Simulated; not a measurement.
# CH2FS at 3 levels of theory: results, times and hardware

CH2FS (SMILES C=[S+]F) has 5 atoms, and is taken here with a charge of +1 and with spin multiplicity 1. A run at the CCSD(T)/def2-TZVPP level (132 basis functions) took 8.1 s, on 2 threads of an Intel Xeon at 2.7 GHz. Every run below took under ten seconds.

Neighbour distances: S–F 1.59 Å, C–S 1.60 Å, C–H 1.08 Å. Single points, computed with an electronic-structure code. Hardware for each run: 2 threads of an Intel Xeon at 2.7 GHz.

| Method | Basis | Energy (hartree) | Wall time | Notes |
| --- | --- | --- | --- | --- |
| r²SCAN-D4 | def2-SVP (56 functions) | −536.63501 | 0.72 s | no search from other starts |
| HF | STO-3G (21 functions) | −529.47251 | 0.12 s |  |

No ratio is drawn from the two times, since the runs differ in settings.

Another geometry was used too. Neighbour distances: S–F 1.54 Å, C–S 1.58 Å, C–H 1.09 Å. Single point, run with an electronic-structure code. Settings: def2-TZVPP (132 functions). CCSD(T) (7 frozen orbitals) took 8.1 s on 2 threads of an Intel Xeon at 2.7 GHz. Result: energy −536.34646 hartree, correlation energy −0.61629 hartree.

The CCSD(T)/def2-TZVPP run was launched with `dft run input.yaml --threads 2 --pin off --max-ram 4350MiB --events-out events.jsonl --progress --plain --runs-dir runs`.

Each time is the wall time of a single run on a shared host, where other jobs can slow it. The times of the program are those of a development build of December 2026. Unless noted, its times include a search for a lower state from other starts. The results hold for the settings shown, and need not be converged.
